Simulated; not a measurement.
# What PBE and CCSD(T) cost for CH3OSe

CH3OSe has 6 atoms, and is taken here with a charge of +1 and with spin multiplicity 1. A run at the CCSD(T)/def2-TZVPP level (152 basis functions) finished in 30 s, on 2 threads of an Arm Neoverse V1. Every run below took under a minute.

Neighbour distances: C–Se 2.19 Å, C–O 1.15 Å, Se–H 1.48 Å, C–H 1.10 Å. Single points, computed with an electronic-structure code. Settings: def2-TZVPP (152 functions). Hardware for each run: 2 threads of an Arm Neoverse V1.
- PBE-D4: 1.4 s; energy −2515.92188 hartree
- r²SCAN-D4: 3.0 s; energy −2516.33213 hartree
- B3LYP-D4: 2.0 s; energy −2516.44443 hartree
- PBE0-D4: 1.9 s; energy −2515.98980 hartree, HOMO–LUMO gap 6.70 eV
- ωB97M-V: 6.5 s; energy −2516.21945 hartree
- CCSD(T) (11 frozen orbitals): 30 s; energy −2514.75359 hartree, correlation energy −0.70781 hartree

At the same numerical settings on the same kind of machine, r²SCAN-D4 took about 2.1 times as long as PBE-D4, ωB97M-V about 4.7 times and CCSD(T) about 21 times.

The CCSD(T) run was launched with `dft run in.yaml --threads 2 --pin off --events-out ev --progress --plain --max-ram 4352MiB`.

Times are wall-clock times, each measured once on a shared host, where other jobs can slow it. The times of the program are those of a development build of December 2026. Unless noted, its times include a search for a lower state from other starts. Results belong to these settings; their convergence is not shown here.
